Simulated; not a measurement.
# The cost of calculations on CH7NOSi2

CH7NOSi2 (SMILES N[Si]1(O)C[SiH2]1) has 12 atoms, and is taken here as neutral and with spin multiplicity 1. A run at the CCSD(T)/def2-TZVPP level (275 basis functions) finished in 2.0 min, on 4 threads of an Intel Xeon Platinum 8259CL (Cascade Lake). Every run below took under five minutes.

Neighbour distances include: Si–Si 2.26 Å, Si–O 1.64 Å, Si–N 1.69 Å, Si–C 1.85 to 1.94 Å. Single points, run with an electronic-structure code. Each one ran with 4 threads of an Intel Xeon Platinum 8259CL (Cascade Lake).

| Method | Basis | Energy (hartree) | Correlation energy (hartree) | HOMO–LUMO gap (eV) | Dipole (D) | Wall time | Notes |
| --- | --- | --- | --- | --- | --- | --- | --- |
| PBE-D4 | def2-TZVPP (275 functions) | −750.92648 | – | 4.25 | 0.93 | 2.9 s | also forces |
| r²SCAN-D4 | def2-TZVPP (275 functions) | −751.28028 | – | 4.76 | 0.91 | 4.9 s | also forces |
| B3LYP-D4 | def2-TZVPP (275 functions) | −751.47984 | – | 5.75 | 0.94 | 6.0 s | also forces |
| PBE0-D4 | def2-TZVPP (275 functions) | −750.99190 | – | 6.17 | – | 3.6 s |  |
| ωB97X-V | def2-TZVPP (275 functions) | −751.27245 | – | 10.35 | – | 9.0 s |  |
| B2PLYP | def2-TZVPP (275 functions) | −751.04660 | – | – | – | 6.5 s | 13 frozen orbitals |
| MP2 | def2-QZVPP (521 functions) | −750.21399 | −0.93021 | – | – | 25 s | 13 frozen orbitals |
| CCSD(T) | def2-TZVPP (275 functions) | −750.20288 | −0.94559 | – | – | 2.0 min | 13 frozen orbitals |

With matching settings and hardware, r²SCAN-D4/def2-TZVPP took about 1.7 times as long as PBE-D4/def2-TZVPP, and B3LYP-D4/def2-TZVPP about 2.1 times. No ratio to PBE-D4/def2-TZVPP is drawn for the other higher levels, since the runs differ in settings.

The CCSD(T)/def2-TZVPP run was launched with `dft run in.yaml --threads 4 --pin off --events-out ev --progress --plain --max-ram 10444MiB`.

Times are wall-clock times, each measured once on a host shared with other jobs, which makes it rough. The program was a development build of December 2026, and later builds may differ in speed. Unless noted, its times include a search for a lower state from other starts. The results hold for the settings shown, and need not be converged.
